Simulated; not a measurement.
# AsH4: results and run times by method

AsH4 has 5 atoms, and is taken here with a charge of +1 and with spin multiplicity 3, which need not be its ground state. A run at the CCSD(T)/def2-TZVPP level (104 basis functions) needed 24 s, on one NVIDIA H100 GPU and 2 threads of an AMD EPYC 7R13 (Zen 3). Every run below took under a minute.

Neighbour distances: As–H 1.49 Å. Single points, computed with an electronic-structure code.

| Method | Basis | Energy (hartree) | Correlation energy (hartree) | Wall time | Hardware | Notes |
| --- | --- | --- | --- | --- | --- | --- |
| LDA | 6-31G (37 functions) | −2233.88441 | – | 3.3 s | 1 thread, Arm Neoverse V2 | unrestricted |
| PBE | 6-31G (37 functions) | −2236.88012 | – | 6.0 s | 1 thread, Arm Neoverse V2 | unrestricted |
| r²SCAN | 6-31G (37 functions) | −2237.19903 | – | 13 s | 1 thread, Arm Neoverse V2 | unrestricted; also forces |
| HF | 6-31G (37 functions) | −2235.50630 | – | 0.78 s | 1 thread, Arm Neoverse V2 | unrestricted |
| B3LYP | 6-31G (37 functions) | −2237.26990 | – | 3.2 s | 1 thread, Arm Neoverse V2 | unrestricted |
| PBE0 | 6-31G (37 functions) | −2236.94893 | – | 2.5 s | 1 thread, Arm Neoverse V2 | unrestricted; also forces |
| ωB97M-V | 6-31G (37 functions) | −2237.07228 | – | 11 s | 1 thread, Arm Neoverse V2 | unrestricted; also forces |
| B2PLYP | 6-31G (37 functions) | −2236.77359 | – | 2.2 s | 1 thread, Arm Neoverse V2 | 14 frozen orbitals; unrestricted |
| MP2 | 6-31G (37 functions) | −2235.71170 | −0.20540 | 1.5 s | 1 thread, Arm Neoverse V2 | 9 frozen orbitals; unrestricted |
| RPA@PBE | 6-31G (37 functions) | −2235.63365 | −0.14455 | 8.5 s | 1 thread, Arm Neoverse V2 | 14 frozen orbitals; unrestricted |
| CCSD(T) | 6-31G (37 functions) | −2235.58639 | −0.08009 | 6.5 s | 1 thread, Arm Neoverse V2 | 14 frozen orbitals; unrestricted; also forces |
| CCSD(T) | def2-TZVPP (104 functions) | −2236.06599 | −0.17254 | 24 s | 1 × NVIDIA H100 + 2 threads, AMD EPYC 7R13 (Zen 3) | 14 frozen orbitals; restricted open-shell |

No ratio to PBE/6-31G is drawn for the higher levels, because of different hardware or settings or searches for a lower state.

The CCSD(T)/def2-TZVPP run was launched with `dft run in.yaml --threads 2 --pin off --events-out ev --progress --plain --max-ram 24576MiB --backend cuda --devices 0, --max-vram 18GiB`.

Times are wall-clock times, each measured once on a shared host, where other jobs can slow it. Other jobs may have used the GPU too. The program was a development build of December 2026, and later builds may differ in speed. Unless noted, its times include a search for a lower state from other starts. The results hold for the settings shown, and need not be converged.
